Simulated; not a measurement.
# Timings for CH6AlBGe: HF and r²SCAN

CH6AlBGe has 10 atoms, and is taken here as neutral and with spin multiplicity 1. A run at the r²SCAN-D4/def2-SVP level (108 basis functions) needed 1.1 s, on 2 threads of an Intel Xeon 6975P-C (Granite Rapids). Every run below took under ten seconds.

Neighbour distances include: Al–Ge 2.42 Å, Ge–C 2.06 Å, B–Ge 2.15 Å, Al–B 2.12 Å. Single points, run with an electronic-structure code. Each one ran with 2 threads of an Intel Xeon 6975P-C (Granite Rapids).

| Method | Basis | Energy (hartree) | HOMO–LUMO gap (eV) | Wall time | Notes |
| --- | --- | --- | --- | --- | --- |
| r²SCAN-D4 | def2-SVP (108 functions) | −2385.44752 | 1.21 | 1.1 s | no search from other starts |
| HF | STO-3G (43 functions) | −2355.92062 | – | 0.16 s |  |

No cost ratio is given, since the runs differ in settings.

The r²SCAN-D4/def2-SVP run was launched with `dft run input.yaml --threads 2 --pin off --max-ram 4350MiB --events-out events.jsonl --progress --plain --runs-dir runs`.

Times are wall-clock times, each measured once on a shared host, where other jobs can slow it. The program was a development build of December 2026, and later builds may differ in speed. Unless noted, its times include a search for a lower state from other starts. The results hold for the settings shown, and need not be converged.
